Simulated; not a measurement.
# The cost of calculations on Hg2O

The system is a crystal of composition Hg2O. A run at the r²SCAN level (3 atoms, 10×10×8 k mesh) finished in 2.7 min, on 1 thread of an Arm Neoverse V1.

Cell: 3 atoms, space group C2, edges of 3.643, 3.642 and 5.202 Å, angles of 81.3°, 81.3° and 88.6°, 22.48 Å³ per atom. Single points with forces and stress, run with an electronic-structure code. Settings: a 10×10×8 k mesh; no spin polarisation. Each one ran with 1 thread of an Arm Neoverse V1.

| Method | Basis | Gap (eV) | Pressure (GPa) | Largest force (eV/Å) | Wall time | Notes |
| --- | --- | --- | --- | --- | --- | --- |
| PBE | PAW, 420 eV | none | 0.0 | 0.001 | 3.8 min | also bands on a path, DOS, Bader charges and populations |
| r²SCAN | PAW, 500 eV | none | −3.0 | 0.131 | 2.7 min |  |

No ratio is drawn from the two times, since the runs differ in settings.

The r²SCAN run was launched with `dft run input.yaml --threads 1 --pin off --max-ram 2560MiB --backend cpu --events-out ev --progress --plain --runs-dir out`.

Each time is the wall time of a single run on a shared host, where other jobs can slow it. The times of the program are those of a development build of December 2026. Results belong to these settings; their convergence is not shown here.
